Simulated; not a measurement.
# Timings for CH8AlBO2Si2: LDA and B3LYP

CH8AlBO2Si2 has 15 atoms, and is taken here as neutral and with spin multiplicity 1. A geometry optimisation at the B3LYP/STO-3G level (55 basis functions) needed 2.9 min, on 1 thread of an Arm Neoverse V2. Every run below took under five minutes.

Neighbour distances at the start include: Al–Si 2.82 Å, Si–O 1.73 Å, Al–O 1.81 to 1.85 Å, Si–C 1.83 to 1.84 Å. Geometry optimisation, computed with an electronic-structure code. Settings: STO-3G (55 functions). B3LYP took 2.9 min on 1 thread of an Arm Neoverse V2. Result: energy −1027.15266 hartree, dipole 0.39 D.

Neighbour distances at the start include: Al–Si 2.82 Å, Si–O 1.73 Å, Al–O 1.81 to 1.85 Å, Si–C 1.83 to 1.84 Å. Geometry optimisation, computed with an electronic-structure code. Settings: STO-3G (55 functions). LDA took 2.6 min on 1 thread of an Arm Neoverse N1. Result: energy −1021.95658 hartree, dipole 1.38 D.

The B3LYP run was launched with `dft run input.yaml --threads 1 --pin off --max-ram 2048MiB --backend cpu --events-out ev --progress --plain --runs-dir out`.

Each time is the wall time of a single run on a host shared with other jobs, which makes it rough. The times of the program are those of a development build of December 2026. Unless noted, its times include a search for a lower state from other starts. Results belong to these settings; their convergence is not shown here.
